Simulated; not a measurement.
# How long does r²SCAN take for Ag2BrCl?

The system is a crystal of composition Ag2BrCl. A run at the r²SCAN level (16 atoms, 6×6×6 k mesh) needed 59 s, on 4 threads of an Intel Xeon Platinum 8259CL (Cascade Lake).

Cell: 16 atoms, space group Imma, edges of 7.872, 7.877 and 7.872 Å, angles of 60°, 59.9° and 60°, 21.55 Å³ per atom. Single points with forces, stress and bands on a path, run with an electronic-structure code. Settings: a 6×6×6 k mesh; no spin polarisation. Each one ran with 4 threads of an Intel Xeon Platinum 8259CL (Cascade Lake).

| Method | Basis | Gap (eV) | Pressure (GPa) | Largest force (eV/Å) | Wall time |
| --- | --- | --- | --- | --- | --- |
| PBEsol | PAW, 420 eV | 0.45 | 0.0 | 0.001 | 82 s |
| r²SCAN | PAW, 500 eV | 1.22 | 3.1 | 0.031 | 59 s |

No cost ratio is given, since the runs differ in settings.

The r²SCAN run was launched with `dft run input.yaml --threads 4 --pin off --max-ram 10240MiB --backend cpu --events-out ev --progress --plain --runs-dir out`.

Times are wall-clock times, each measured once on a shared host, where other jobs can slow it. The program was a development build of December 2026, and later builds may differ in speed. Gaps are read on the k mesh, which can miss the band edges. Results belong to these settings; their convergence is not shown here.
